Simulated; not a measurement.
# Timings for CH3BSi2: PBE, CCSD(T) and more

CH3BSi2 has 7 atoms, and is taken here as neutral and with spin multiplicity 1. A run at the CCSD(T)/def2-TZVPP level (188 basis functions) finished in 38 s, on 2 threads of an Arm Neoverse V1. Every run below took under a minute.

Neighbour distances include: Si–Si 2.63 Å, Si–C 1.78 to 1.82 Å, B–Si 1.89 to 2.03 Å, Si–H 1.49 Å. Single points, run with an electronic-structure code. Settings: def2-TZVPP (188 functions). Hardware for each run: 2 threads of an Arm Neoverse V1.
- PBE-D4: 2.7 s; energy −643.29120 hartree
- r²SCAN-D4: 6.0 s; energy −643.57677 hartree
- B3LYP-D4: 3.0 s; energy −643.72296 hartree
- PBE0-D4: 3.3 s; energy −643.34712 hartree, HOMO–LUMO gap 4.09 eV
- ωB97M-V: 12 s; energy −643.59722 hartree
- CCSD(T) (12 frozen orbitals): 38 s; energy −642.61520 hartree, correlation energy −0.54563 hartree

On like hardware and at like settings, r²SCAN-D4 took about 2.3 times as long as PBE-D4, ωB97M-V about 4.3 times and CCSD(T) about 14 times.

The CCSD(T) run was launched with `dft run in.yaml --threads 2 --pin off --events-out ev --progress --plain --max-ram 4352MiB`.

Times are wall-clock times, each measured once on a shared host, where other jobs can slow it. The program was a development build of December 2026, and later builds may differ in speed. Unless noted, its times include a search for a lower state from other starts. Results belong to these settings; their convergence is not shown here.
